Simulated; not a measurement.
What HF and r²SCAN cost for GaBSi2H3F

GaBSi2H3F has 8 atoms, and is taken here as neutral and with spin multiplicity 1. A run at the r²SCAN-D4/def2-SVP level (111 basis functions) needed 1.2 s, on 2 threads of an Intel Xeon 6975P-C (Granite Rapids). Every run below took under ten seconds.

Neighbour distances include: Ga–Si 2.76 Å, Ga–F 1.90 Å, B–Si 1.87 to 1.89 Å, Si–H 1.47 to 1.49 Å. Single points, computed with an electronic-structure code. Each run used 2 threads of an Intel Xeon 6975P-C (Granite Rapids).

Method     Basis                     Energy (hartree)  HOMO–LUMO gap (eV)  Wall time  Notes
r²SCAN-D4  def2-SVP (111 functions)  −2629.62444       1.85                1.2 s      no search from other starts
HF         STO-3G (49 functions)     −2596.00605       –                   1.1 s

No cost ratio is given, since the runs differ in settings.

The r²SCAN-D4/def2-SVP run was launched with:
    dft run input.yaml --threads 2 --pin off --max-ram 4350MiB --events-out events.jsonl --progress --plain --runs-dir runs

Times are wall-clock times, each measured once on a host shared with other jobs, which makes it rough. The times of the program are those of a development build of December 2026. Unless noted, its times include a search for a lower state from other starts. Results belong to these settings; their convergence is not shown here.
